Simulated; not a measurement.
# How long does CCSD(T) take for CH6O2Sn?

CH6O2Sn (SMILES O[CH2][SnH2][OH]) has 10 atoms, and is taken here as neutral and with spin multiplicity 1. A run at the CCSD(T)/def2-TZVPP level (227 basis functions) took 2.0 min, on 4 threads of an Arm Neoverse V2. Every run below took under five minutes.

Neighbour distances include: Sn–O 1.98 Å, Sn–C 2.15 Å, C–O 1.42 Å, Sn–H 1.71 Å. Single points, computed with an electronic-structure code. Settings: core potential. Each run used 4 threads of an Arm Neoverse V2.

| Method | Basis | Energy (hartree) | Correlation energy (hartree) | HOMO–LUMO gap (eV) | Dipole (D) | Wall time | Notes |
| --- | --- | --- | --- | --- | --- | --- | --- |
| PBE-D4 | def2-TZVPP (227 functions) | −406.31273 | – | 5.28 | 0.90 | 1.7 s | also forces |
| r²SCAN-D4 | def2-TZVPP (227 functions) | −406.51044 | – | 6.06 | 0.89 | 3.1 s | also forces |
| PBE0-D4 | def2-TZVPP (227 functions) | −406.32773 | – | 7.67 | – | 1.9 s |  |
| ωB97M-V | def2-TZVPP (227 functions) | −406.40540 | – | 11.39 | 0.84 | 7.5 s | also forces |
| ωB97X-V | def2-TZVPP (227 functions) | −406.44920 | – | 11.89 | – | 5.5 s |  |
| B2PLYP | def2-TZVPP (227 functions) | −406.18258 | – | – | – | 3.5 s | 7 frozen orbitals |
| MP2 | def2-QZVPP (433 functions) | −405.77037 | −1.25853 | – | – | 13 s | 7 frozen orbitals |
| CCSD(T) | def2-TZVPP (227 functions) | −405.54689 | −1.04679 | – | – | 2.0 min | 7 frozen orbitals |

On like hardware and at like settings, r²SCAN-D4/def2-TZVPP took about 1.8 times as long as PBE-D4/def2-TZVPP, and ωB97M-V/def2-TZVPP about 4.4 times. No ratio to PBE-D4/def2-TZVPP is drawn for the other higher levels, since the runs differ in settings.

The CCSD(T)/def2-TZVPP run was launched with `dft run in.yaml --threads 4 --pin off --events-out ev --progress --plain --max-ram 10444MiB`.

Times are wall-clock times, each measured once on a host shared with other jobs, which makes it rough. The program was a development build of December 2026, and later builds may differ in speed. Unless noted, its times include a search for a lower state from other starts. Results belong to these settings; their convergence is not shown here.
